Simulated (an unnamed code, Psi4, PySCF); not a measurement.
# What PBE and CCSD(T) cost for C3H3N

C3H3N (SMILES [H]N=CC#C) has 7 atoms, and is taken here as neutral and with spin multiplicity 1. A run at the CCSD(T)/cc-pV(Q+d)Z level (310 basis functions) took 9.5 s in the unnamed code, on one NVIDIA H100 GPU and 2 threads of an AMD EPYC 7R13 (Zen 3).

Neighbour distances: C–N 1.27 Å, C–C 1.20 to 1.43 Å, N–H 1.02 Å, C–H 1.07 to 1.09 Å. Single points, run with the unnamed code.

| Method | Basis | Energy (hartree) | Correlation energy (hartree) | HOMO–LUMO gap (eV) | Dipole (D) | Wall time | Hardware | Notes |
| --- | --- | --- | --- | --- | --- | --- | --- | --- |
| LDA | def2-TZVPP (166 functions) | −169.31672 | – | 3.86 | – | 0.55 s | 4 threads, Arm Neoverse V1 |  |
| revPBE-D4 | def2-TZVPP (166 functions) | −170.81423 | – | 4.07 | – | 0.75 s | 4 threads, Arm Neoverse V1 |  |
| B97M-V | def2-TZVPP (166 functions) | −170.83763 | – | 4.84 | – | 3.4 s | 4 threads, Arm Neoverse V1 |  |
| r²SCAN-D4 | def2-TZVPP (166 functions) | −170.74060 | – | 4.53 | 2.24 | 1.9 s | 4 threads, Arm Neoverse V1 | also forces |
| HF | aug-cc-pVTZ (253 functions) | −169.83915 | – | – | 2.40 | 14 s | 4 threads, Arm Neoverse V1 | scalar-relativistic; also forces |
| HSE06-D4 | def2-TZVPP (166 functions) | −170.62635 | – | 5.81 | – | 1.1 s | 4 threads, Arm Neoverse V1 |  |
| PBE0-D4 | def2-TZVPP (166 functions) | −170.63581 | – | 6.60 | – | 0.95 s | 4 threads, Arm Neoverse V1 |  |
| r²SCANh-D4 | def2-TZVPP (166 functions) | −170.72976 | – | 5.48 | – | 1.9 s | 4 threads, Arm Neoverse V1 |  |
| B2PLYP | def2-TZVPP (166 functions) | −170.70246 | – | – | – | 1.8 s | 4 threads, Arm Neoverse V1 | 4 frozen orbitals |
| MP2 | def2-QZVPP (318 functions) | −170.48057 | −0.70031 | – | – | 6.5 s | 4 threads, Arm Neoverse V1 | 4 frozen orbitals |
| RPA@PBE | def2-TZVPP (166 functions) | −170.77671 | −1.04205 | – | – | 1.8 s | 4 threads, Arm Neoverse V1 | 4 frozen orbitals |
| CCSD(T) | def2-TZVPP (166 functions) | −170.48171 | −0.70866 | – | – | 15 s | 4 threads, Arm Neoverse V1 | 4 frozen orbitals |
| CCSD(T) | cc-pV(Q+d)Z (310 functions) | −170.52666 | −0.74831 | – | – | 9.5 s | 1 × NVIDIA H100 + 2 threads, AMD EPYC 7R13 (Zen 3) | 4 frozen orbitals |

On like hardware and at like settings, B2PLYP/def2-TZVPP took about 0.51 times as long as B97M-V/def2-TZVPP, RPA@PBE/def2-TZVPP about 0.51 times and CCSD(T)/def2-TZVPP about 4.3 times. A ratio under one can come from fewer iterations or a quieter host. No ratio to B97M-V/def2-TZVPP is drawn for PBE0-D4/def2-TZVPP, MP2/def2-QZVPP or CCSD(T)/cc-pV(Q+d)Z, because of different hardware or settings or a very short run.

Another geometry was used too. Neighbour distances: C–N 1.27 Å, C–C 1.20 to 1.43 Å, N–H 1.02 Å, C–H 1.06 to 1.10 Å. Single points, run with Psi4 1.11. Settings: def2-SVPD (104 functions).

| Method | Energy (hartree) | Correlation energy (hartree) | HOMO–LUMO gap (eV) | Dipole (D) | Hardware | Notes |
| --- | --- | --- | --- | --- | --- | --- |
| PBE | −170.44315 | – | 3.99 | 1.88 | 1 thread, Intel Xeon at 2.7 GHz | also forces |
| r²SCAN | −170.54779 | – | 4.51 | 1.94 | 1 thread, Intel Xeon at 2.7 GHz | also forces |
| HF | −169.58295 | – | 13.03 | 2.13 | 1 thread, Intel Xeon 6975P-C (Granite Rapids) | also forces |
| HSE06 | −170.46338 | – | 5.81 | 1.95 | 1 thread, Intel Xeon 6975P-C (Granite Rapids) |  |
| B2PLYP | −170.48503 | – | – | – | 1 thread, Intel Xeon Platinum 8259CL (Cascade Lake) | 4 frozen orbitals; density fitting for correlation |
| MP2 | −170.14719 | −0.56424 | – | – | 1 thread, Intel Xeon 6975P-C (Granite Rapids) | 4 frozen orbitals |
| MP3 | −170.16407 | −0.58112 | – | – | 1 thread, Intel Xeon Platinum 8259CL (Cascade Lake) | 4 frozen orbitals |
| CCSD(T) | −170.19804 | −0.61510 | – | – | 1 thread, Intel Xeon 6975P-C (Granite Rapids) | 4 frozen orbitals |

MP2 gives 92 % of the correlation energy of CCSD(T).

Neighbour distances at the start: C–N 1.29 Å, C–C 1.23 to 1.44 Å, N–H 1.04 Å, C–H 1.08 to 1.12 Å. Geometry optimisations, run with the unnamed code.

| Method | Basis | Energy (hartree) | Dipole (D) | Wall time | Hardware | Notes |
| --- | --- | --- | --- | --- | --- | --- |
| PBE-D4 | def2-SVP (71 functions) | −170.43684 | 1.78 | 5.9 s | 2 threads, Intel Xeon Platinum 8488C (Sapphire Rapids) |  |
| r²SCAN-D4 | def2-TZVPP (166 functions) | −170.73875 | 1.93 | 9.7 s | 4 threads, Intel Xeon Platinum 8488C (Sapphire Rapids) |  |
| B3LYP-D4 | def2-TZVPP (166 functions) | −170.85432 | 1.94 | 11 s | 4 threads, Intel Xeon Platinum 8488C (Sapphire Rapids) |  |
| B2PLYP | def2-TZVPP (166 functions) | −170.70105 | – | 40 s | 4 threads, Intel Xeon 6975P-C (Granite Rapids) | 4 frozen orbitals |

No ratio to PBE-D4/def2-SVP is drawn for r²SCAN-D4/def2-TZVPP, B3LYP-D4/def2-TZVPP or B2PLYP/def2-TZVPP, since the runs differ in hardware and settings.

Neighbour distances: C–N 1.27 Å, C–C 1.20 to 1.43 Å, N–H 1.02 Å, C–H 1.07 to 1.09 Å. Single points, computed with PySCF 2.14.0. Settings: def2-SVPD (104 functions). Each one ran with 1 thread of an Arm Neoverse V1.

| Method | Energy (hartree) | Correlation energy (hartree) | HOMO–LUMO gap (eV) | Dipole (D) | Notes |
| --- | --- | --- | --- | --- | --- |
| PBE | −170.44458 | – | 3.96 | 2.24 |  |
| r²SCAN | −170.54935 | – | 4.48 | 2.29 |  |
| PBE0 | −170.44923 | – | 6.55 | 2.29 |  |
| B2PLYP | −170.48617 | – | – | – | 4 frozen orbitals |
| CCSD(T) | −170.19911 | −0.61547 | – | – | 4 frozen orbitals |

The CCSD(T)/cc-pV(Q+d)Z run was launched with `dft run in.yaml --threads 2 --pin off --events-out ev --progress --plain --max-ram 32768MiB --backend cuda --devices 0, --max-vram 18GiB`.

Times are wall-clock times, each measured once on a host shared with other jobs, which makes it rough. Other jobs may have used the GPU too. The times of the unnamed code are those of a development build of December 2026. Unless noted, its times include a search for a lower state from other starts. Results belong to these settings; their convergence is not shown here.
